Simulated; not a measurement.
Timings for CH4BBrO: LDA, CCSD(T) and more

CH4BBrO (SMILES OCBBr) has 8 atoms, and is taken here as neutral and with spin multiplicity 1. A run at the CCSD(T)/def2-TZVPP level (197 basis functions) took 2.2 min, on 2 threads of an Arm Neoverse V1. Every run below took under five minutes.

Neighbour distances include: B–Br 1.91 Å, C–O 1.40 Å, B–C 1.55 Å, O–H 0.96 Å. Single points, computed with an electronic-structure code. Hardware for each run: 2 threads of an Arm Neoverse V1.

Method      Basis                       Energy (hartree)  Correlation energy (hartree)  HOMO–LUMO gap (eV)  Dipole (D)  Wall time  Notes
LDA         def2-TZVPP (197 functions)  −2710.05531       –                             3.79                –           1.6 s
revPBE-D4   def2-TZVPP (197 functions)  −2714.56701       –                             3.93                –           2.5 s
B97M-V      def2-TZVPP (197 functions)  −2714.34138       –                             4.73                –           13 s
r²SCAN-D4   def2-TZVPP (197 functions)  −2714.72255       –                             4.56                1.16        6.5 s      also forces
HSE06-D4    def2-TZVPP (197 functions)  −2714.35437       –                             5.70                –           4.3 s
PBE0-D4     def2-TZVPP (197 functions)  −2714.35788       –                             6.49                –           4.0 s
r²SCANh-D4  def2-TZVPP (197 functions)  −2714.71561       –                             5.52                –           6.5 s
B2PLYP      def2-TZVPP (197 functions)  −2714.31963       –                             –                   –           7.0 s      12 frozen orbitals
MP2         def2-QZVPP (380 functions)  −2713.43547       −1.14397                      –                   –           27 s       12 frozen orbitals
RPA@PBE     def2-TZVPP (197 functions)  −2713.43353       −1.24588                      –                   –           8.0 s      12 frozen orbitals
CCSD(T)     def2-TZVPP (197 functions)  −2713.08111       −0.84546                      –                   –           2.2 min    12 frozen orbitals

At the same numerical settings on the same kind of machine, B2PLYP/def2-TZVPP took about 4.5 times as long as LDA/def2-TZVPP, RPA@PBE/def2-TZVPP about 5.2 times and CCSD(T)/def2-TZVPP about 86 times. No ratio to LDA/def2-TZVPP is drawn for r²SCAN-D4/def2-TZVPP or MP2/def2-QZVPP, since the runs differ in settings.

The CCSD(T)/def2-TZVPP run was launched with:
    dft run in.yaml --threads 2 --pin off --events-out ev --progress --plain --max-ram 4352MiB

Times are wall-clock times, each measured once on a host shared with other jobs, which makes it rough. The program was a development build of December 2026, and later builds may differ in speed. Unless noted, its times include a search for a lower state from other starts. The results hold for the settings shown, and need not be converged.
